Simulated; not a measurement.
# C3H5F3Ge at 3 levels of theory: results, times and hardware

C3H5F3Ge (SMILES FC(F)(F)C=[CH][GeH3]) has 12 atoms, and is taken here as neutral and with spin multiplicity 1. A run at the CCSD(T)/def2-SVP level (141 basis functions) needed 66 s, on 2 threads of an AMD EPYC 7R43 (Zen 3).

Neighbour distances include: Ge–C 1.97 Å, C–F 1.36 Å, C–C 1.35 to 1.50 Å, Ge–H 1.55 Å. Single points, computed with an electronic-structure code. Hardware for each run: 2 threads of an AMD EPYC 7R43 (Zen 3).

| Method | Basis | Energy (hartree) | Correlation energy (hartree) | Wall time | Notes |
| --- | --- | --- | --- | --- | --- |
| MP2 | def2-TZVPP (304 functions) | −2491.83371 | −1.48225 | 14 s | 15 frozen orbitals |
| CCSD(T) | def2-SVP (141 functions) | −2490.83270 | −1.24810 | 66 s | 15 frozen orbitals |

No ratio is drawn from the two times, since the runs differ in settings.

Another geometry was used too. Neighbour distances include: Ge–C 1.95 Å, C–F 1.34 to 1.35 Å, C–C 1.32 to 1.49 Å, Ge–H 1.48 to 1.49 Å. Single point, run with an electronic-structure code. Settings: def2-SVP (141 functions); no search from other starts. r²SCAN-D4 took 3.3 s on 2 threads of an AMD EPYC 7R43 (Zen 3). Result: energy −2493.05320 hartree, HOMO–LUMO gap 5.67 eV.

The CCSD(T)/def2-SVP run was launched with `dft run input.yaml --threads 2 --pin off --max-ram 5220MiB --events-out events.jsonl --progress --plain --runs-dir runs`.

Times are wall-clock times, each measured once on a shared host, where other jobs can slow it. The times of the program are those of a development build of December 2026. Unless noted, its times include a search for a lower state from other starts. Results belong to these settings; their convergence is not shown here.
